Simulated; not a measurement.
# Cs2H3: results and run times by method

Cs2H3 has 5 atoms, and is taken here as neutral and with spin multiplicity 2. A run at the CCSD(T)/def2-TZVPPD level (129 basis functions) finished in 9.5 s, on 4 threads of an AMD EPYC 9R45 (Zen 5), building on an earlier run.

Neighbour distances: Cs–Cs 4.44 Å, Cs–H 2.74 to 3.30 Å, H–H 0.77 Å. Single points, run with an electronic-structure code. Settings: unrestricted; core potential. Hardware for each run: 4 threads of an AMD EPYC 9R45 (Zen 5).
- PBE-D4 (def2-TZVPD, 91 functions; no search from other starts; started from an earlier run): 0.70 s; energy −42.05725 hartree
- r²SCAN-D4 (def2-TZVPD, 91 functions; no search from other starts; started from an earlier run): 1.4 s; energy −42.06359 hartree
- PBE0-D4 (def2-TZVPD, 91 functions): 1.2 s; energy −42.04443 hartree
- CCSD(T) (def2-TZVPPD, 129 functions; no frozen orbitals; no search from other starts; started from an earlier run): 9.5 s; energy −41.79006 hartree, correlation energy −0.39467 hartree

No ratio to PBE-D4/def2-TZVPD is drawn for r²SCAN-D4/def2-TZVPD, PBE0-D4/def2-TZVPD or CCSD(T)/def2-TZVPPD, because of different settings or a start from an earlier run.

The CCSD(T)/def2-TZVPPD run was launched with `dft run in.yaml --threads 4 --pin off --events-out ev --progress --plain --max-ram 3916MiB`.

Each time is the wall time of a single run on a shared host, where other jobs can slow it. The times of the program are those of a development build of December 2026. Unless noted, its times include a search for a lower state from other starts. Results belong to these settings; their convergence is not shown here.
